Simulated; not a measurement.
# CaCdO2 at 2 levels of theory: results, times and hardware

The system is a crystal of composition CaCdO2. A run at the HSE06 level (4 atoms, 4×4×4 k mesh) took 9.7 s, on 4 threads of an Arm Neoverse V2. Every run below took under ten seconds.

Cell: 4 atoms, space group R-3m, edges of 5.724 Å, angles of 34.4°, 13.32 Å³ per atom. Single points with forces and stress, run with an electronic-structure code. Settings: plane waves to 420 eV with PAW; no spin polarisation. Hardware for each run: 4 threads of an Arm Neoverse V2.
- PBEsol (6×6×6 mesh): 1.6 s; gap 1.82 eV, pressure −1.8 GPa, largest force 0.064 eV/Å
- HSE06 (4×4×4 mesh): 9.7 s; gap 3.36 eV, pressure 0.1 GPa, largest force 0.048 eV/Å

No cost ratio is given, since the runs differ in settings.

The HSE06 run was launched with `dft run input.yaml --threads 4 --pin off --max-ram 3686MiB --backend cpu --events-out ev --progress --plain --runs-dir out`.

Each time is the wall time of a single run on a shared host, where other jobs can slow it. The times of the program are those of a development build of December 2026. Gaps are read on the k mesh, which can miss the band edges. Results belong to these settings; their convergence is not shown here.
